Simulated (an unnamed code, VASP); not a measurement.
What PBE and HSE06 cost for Si24O47F

The system is a supercell of composition Si24O47F with a charge of −1 per cell. A run at the HSE06 level (72 atoms, 1×1×1 k mesh) needed 53 s in the unnamed code, on 8 threads of an Intel Xeon Platinum 8259CL (Cascade Lake), building on an earlier run.

Cell: 72 atoms, edges of 10.042, 10.042 and 11.019 Å, angles of 90°, 90° and 120°, 13.36 Å³ per atom. Single points with forces, computed with the unnamed code. Settings: no spin polarisation. Hardware for each run: 8 threads of an Intel Xeon Platinum 8259CL (Cascade Lake).

Method  Basis                         k mesh         Gap (eV)  Largest force (eV/Å)  Wall time  Notes
PBE     PAW (an earlier set), 420 eV  2×2×2 shifted  4.46      0.055                 30 s       started from an earlier run; also populations and analysis of states
r²SCAN  PAW (an earlier set), 500 eV  1×1×1          4.69      0.407                 11 s
HSE06   PAW (an earlier set), 420 eV  1×1×1          5.61      0.466                 53 s       started from an earlier run; also populations and analysis of states

No ratio to PBE is drawn for r²SCAN or HSE06, since the runs differ in settings.

The cell is the same as above. Single point with forces, stress and fields on a grid, computed with VASP 6.6.1. Settings: plane waves to 520 eV with PAW (F, O, Si); a 1×1×1 k mesh; no spin polarisation; HSE06 (PRECFOCK = Fast). Result: largest force 0.467 eV/Å.

The HSE06 (unnamed code) run was launched with:
    dft run input.yaml --threads 8 --pin off --max-ram 19783MiB --backend cpu --events-out ev --progress --plain --runs-dir out

Times are wall-clock times, each measured once on a shared host, where other jobs can slow it. The unnamed code was a development build of December 2026, and later builds may differ in speed. Gaps lie between the cell's highest filled and lowest empty level on the k mesh. The 1×1×1 mesh is coarse, and a denser one would cost more. Results belong to these settings; their convergence is not shown here.
